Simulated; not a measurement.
# The cost of calculations on Zr4O8

Zr4O8 has 12 atoms, and is taken here as neutral and with spin multiplicity 1. A run at the PBE0-D4/def2-TZVP level (408 basis functions) finished in 28 s, on 4 threads of an Arm Neoverse V1, building on an earlier run. Every run below took under a minute.

Neighbour distances: Zr–Zr 3.01 to 3.31 Å, Zr–O 1.77 to 2.74 Å. Single points, computed with an electronic-structure code. Settings: def2-TZVP (408 functions); no search from other starts; core potential; started from an earlier run. Each one ran with 4 threads of an Arm Neoverse V1.
- PBE-D4 (also forces): 16 s; energy −790.54653 hartree, HOMO–LUMO gap 1.83 eV, dipole 14.45 D
- r²SCAN-D4: 26 s; energy −790.89228 hartree, HOMO–LUMO gap 2.40 eV
- PBE0-D4: 28 s; energy −790.36243 hartree, HOMO–LUMO gap 3.79 eV

No ratio to PBE-D4 is drawn for r²SCAN-D4 or PBE0-D4, since the runs differ in settings.

The PBE0-D4 run was launched with `dft run in.yaml --threads 4 --pin off --events-out ev --progress --plain --max-ram 6963MiB`.

Times are wall-clock times, each measured once on a host shared with other jobs, which makes it rough. The program was a development build of December 2026, and later builds may differ in speed. The results hold for the settings shown, and need not be converged.
